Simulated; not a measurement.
# The cost of calculations on Cu4S2

Cu4S2 has 6 atoms, and is taken here as neutral and with spin multiplicity 1. A run at the CCSD(T)/def2-SVP level (160 basis functions) took 42 s, on 4 threads of an Arm Neoverse V2, building on an earlier run. Every run below took under a minute.

Neighbour distances: Cu–Cu 2.35 to 2.39 Å, Cu–S 2.15 to 2.49 Å. Single points, computed with an electronic-structure code. Settings: no search from other starts; started from an earlier run. Each one ran with 4 threads of an Arm Neoverse V2.
- PBE-D4 (def2-TZVP, 254 functions; also forces): 7.0 s; energy −7357.41440 hartree, HOMO–LUMO gap 0.68 eV, dipole 2.98 D
- r²SCAN-D4 (def2-TZVP, 254 functions): 17 s; energy −7358.60608 hartree, HOMO–LUMO gap 0.86 eV
- CAM-B3LYP-D4 (def2-TZVP, 254 functions): 15 s; energy −7359.10901 hartree, HOMO–LUMO gap 4.48 eV
- PBE0-D4 (def2-TZVP, 254 functions): 14 s; energy −7357.43778 hartree, HOMO–LUMO gap 2.47 eV
- r²SCANh-D4 (def2-TZVP, 254 functions): 25 s; energy −7358.50516 hartree, HOMO–LUMO gap 1.57 eV
- CCSD(T) (def2-SVP, 160 functions; 46 frozen orbitals): 42 s; energy −7351.23653 hartree, correlation energy −1.49665 hartree

No ratio to PBE-D4/def2-TZVP is drawn for the higher levels, since the runs differ in settings.

The CCSD(T)/def2-SVP run was launched with `dft run in.yaml --threads 4 --pin off --events-out ev --progress --plain --max-ram 4787MiB`.

Times are wall-clock times, each measured once on a host shared with other jobs, which makes it rough. The program was a development build of December 2026, and later builds may differ in speed. The results hold for the settings shown, and need not be converged.
